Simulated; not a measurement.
C28H16Se7 at 3 levels of theory: results, times and hardware

C28H16Se7 (SMILES c1c[se]c(-c2ccc(-c3ccc(-c4ccc(-c5ccc(-c6ccc(-c7ccc[se]7)[se]6)[se]5)[se]4)[se]3)[se]2)c1) has 51 atoms, and is taken here as neutral and with spin multiplicity 1. A run at the PBE0-D4/def2-SVP level (696 basis functions) finished in 26 s, on one NVIDIA H100 GPU and 5 threads of an AMD EPYC 7R13 (Zen 3), building on an earlier run. Every run below took under a minute.

Neighbour distances: C–Se 1.87 to 1.90 Å, C–C 1.38 to 1.44 Å, C–H 1.10 Å. Single points, computed with an electronic-structure code. Settings: def2-SVP (696 functions); no search from other starts; density fitting; started from an earlier run. Each run used one NVIDIA H100 GPU and 5 threads of an AMD EPYC 7R13 (Zen 3).

Method     Energy (hartree)  HOMO–LUMO gap (eV)  Dipole (D)  Wall time  Notes
PBE-D4     −17880.87659      1.25                0.21        24 s       also forces
r²SCAN-D4  −17884.00139      1.34                –           29 s
PBE0-D4    −17881.44634      2.39                0.30        26 s       also forces

No ratio to PBE-D4 is drawn for r²SCAN-D4 or PBE0-D4, because of different settings or a start from an earlier run. A busy host probably lengthened the run of r²SCAN-D4.

The PBE0-D4 run was launched with:
    dft run in.yaml --threads 5 --pin off --events-out ev --progress --plain --max-ram 66560MiB --backend cuda --devices 0, --max-vram 37GiB

Each time is the wall time of a single run on a host shared with other jobs, which makes it rough. Other jobs may have used the GPU too. The program was a development build of December 2026, and later builds may differ in speed. The results hold for the settings shown, and need not be converged.
